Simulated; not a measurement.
# Timings for C9H10FeO2S: PBE, MP2 and more

C9H10FeO2S has 23 atoms, and is taken here as neutral and with spin multiplicity 5, which need not be its ground state. A run at the MP2/def2-SVP level (253 basis functions) finished in 38 s, on 6 threads of an Arm Neoverse N1, building on an earlier run.

Neighbour distances include: Fe–S 2.23 Å, Fe–C 1.92 to 2.47 Å, C–S 1.83 Å, C–O 1.16 Å. Single points, run with an electronic-structure code. Settings: def2-SVP (253 functions); unrestricted; no search from other starts; started from an earlier run. Hardware for each run: 6 threads of an Arm Neoverse N1.
- PBE-D4: 14 s; energy −2159.74482 hartree
- r²SCAN-D4: 35 s; energy −2160.40938 hartree
- HF: 29 s; energy −2155.61685 hartree
- BHLYP-D4: 39 s; energy −2160.35626 hartree
- PBE0-D4: 16 s; energy −2159.78031 hartree
- MP2 (21 frozen orbitals): 38 s; energy −2157.65076 hartree, correlation energy −2.03391 hartree

No ratio to PBE-D4 is drawn for the higher levels, because of a start from an earlier run.

The MP2 run was launched with `dft run in.yaml --threads 6 --pin off --events-out ev --progress --plain --max-ram 7833MiB`.

Each time is the wall time of a single run on a host shared with other jobs, which makes it rough. The program was a development build of December 2026, and later builds may differ in speed. The results hold for the settings shown, and need not be converged.
